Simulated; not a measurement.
# TaSi7 at 3 levels of theory: results, times and hardware

TaSi7 has 8 atoms, and is taken here with a charge of −1 and with spin multiplicity 3, which need not be its ground state. A run at the PBE0-D4/def2-TZVP level (299 basis functions) took 1.8 min, on 4 threads of an Arm Neoverse V1.

Neighbour distances: Ta–Si 2.46 to 2.78 Å, Si–Si 2.28 to 2.65 Å. Single points, computed with an electronic-structure code. Settings: def2-TZVP (299 functions); unrestricted; no search from other starts; core potential. Hardware for each run: 4 threads of an Arm Neoverse V1.
- PBE-D4 (started from an earlier run): 17 s; energy −2082.59437 hartree
- r²SCAN-D4 (started from an earlier run): 58 s; energy −2083.38640 hartree
- PBE0-D4: 1.8 min; energy −2082.69504 hartree

No ratio to PBE-D4 is drawn for r²SCAN-D4 or PBE0-D4, because of different settings or a start from an earlier run.

The PBE0-D4 run was launched with `dft run in.yaml --threads 4 --pin off --events-out ev --progress --plain --max-ram 6963MiB`.

Each time is the wall time of a single run on a host shared with other jobs, which makes it rough. The program was a development build of December 2026, and later builds may differ in speed. The results hold for the settings shown, and need not be converged.
